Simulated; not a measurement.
# EuN3H6: results and run times by method

EuN3H6 has 10 atoms, and is taken here with a charge of −1 and with spin multiplicity 8, which need not be its ground state. A run at the PBE-QIDH/def2-TZVP level (222 basis functions) needed 7.5 s, on 4 threads of an Intel Xeon 6975P-C (Granite Rapids), building on an earlier run. Every run below took under ten seconds.

Neighbour distances: Eu–N 2.27 Å, N–H 1.02 Å. Single points, run with an electronic-structure code. Settings: def2-TZVP (222 functions); unrestricted; no search from other starts; core potential; started from an earlier run. Hardware for each run: 4 threads of an Intel Xeon 6975P-C (Granite Rapids).

| Method | Energy (hartree) | Wall time | Notes |
| --- | --- | --- | --- |
| PBE-D4 | −878.27314 | 3.5 s |  |
| PBE0-D4 | −878.18126 | 6.0 s |  |
| PBE-QIDH | −877.76698 | 7.5 s | 7 frozen orbitals |

No ratio to PBE-D4 is drawn for PBE0-D4 or PBE-QIDH, because of a start from an earlier run. The highest filled level lies above zero in at least one run, where the extra charge is then held only by the finite basis.

The PBE-QIDH run was launched with `dft run in.yaml --threads 4 --pin off --events-out ev --progress --plain --max-ram 8704MiB`.

Each time is the wall time of a single run on a shared host, where other jobs can slow it. The program was a development build of December 2026, and later builds may differ in speed. Results belong to these settings; their convergence is not shown here.
